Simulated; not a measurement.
# The cost of calculations on C2H3NO

C2H3NO has 7 atoms, and is taken here with a charge of +1 and with spin multiplicity 2. A run at the CCSD(T)/def2-TZVPP level (166 basis functions) took 2.3 min, on 2 threads of an Intel Xeon Platinum 8259CL (Cascade Lake).

Neighbour distances include: C–O 1.33 to 1.48 Å, C–N 1.24 Å, C–C 1.44 Å, N–H 1.02 Å. Single points, run with an electronic-structure code. Hardware for each run: 2 threads of an Intel Xeon Platinum 8259CL (Cascade Lake).

| Method | Basis | Energy (hartree) | Correlation energy (hartree) | Wall time | Notes |
| --- | --- | --- | --- | --- | --- |
| PBE-D4 | def2-TZVPP (166 functions) | −207.39951 | – | 7.0 s | unrestricted |
| r²SCAN-D4 | def2-TZVPP (166 functions) | −207.51883 | – | 12 s | unrestricted |
| B3LYP-D4 | def2-TZVPP (166 functions) | −207.62816 | – | 14 s | unrestricted |
| PBE0-D4 | def2-TZVPP (166 functions) | −207.39140 | – | 15 s | unrestricted |
| ωB97M-V | def2-TZVPP (166 functions) | −207.54762 | – | 37 s | unrestricted |
| B2PLYP | def2-TZVPP (166 functions) | −207.46234 | – | 24 s | 4 frozen orbitals; unrestricted |
| MP2 | def2-QZVPP (318 functions) | −207.21091 | −0.74750 | 80 s | 4 frozen orbitals; unrestricted |
| RPA@HF | def2-mTZVPP (101 functions) | −207.11937 | −0.68828 | 19 s | 4 frozen orbitals; restricted open-shell |
| CCSD(T) | def2-TZVPP (166 functions) | −207.21404 | −0.75956 | 2.3 min | 4 frozen orbitals; unrestricted |

No ratio to PBE-D4/def2-TZVPP is drawn for the higher levels, because of different settings or searches for a lower state.

The CCSD(T)/def2-TZVPP run was launched with `dft run in.yaml --threads 2 --pin off --events-out ev --progress --plain --max-ram 4352MiB`.

Each time is the wall time of a single run on a shared host, where other jobs can slow it. The times of the program are those of a development build of December 2026. Unless noted, its times include a search for a lower state from other starts. Results belong to these settings; their convergence is not shown here.
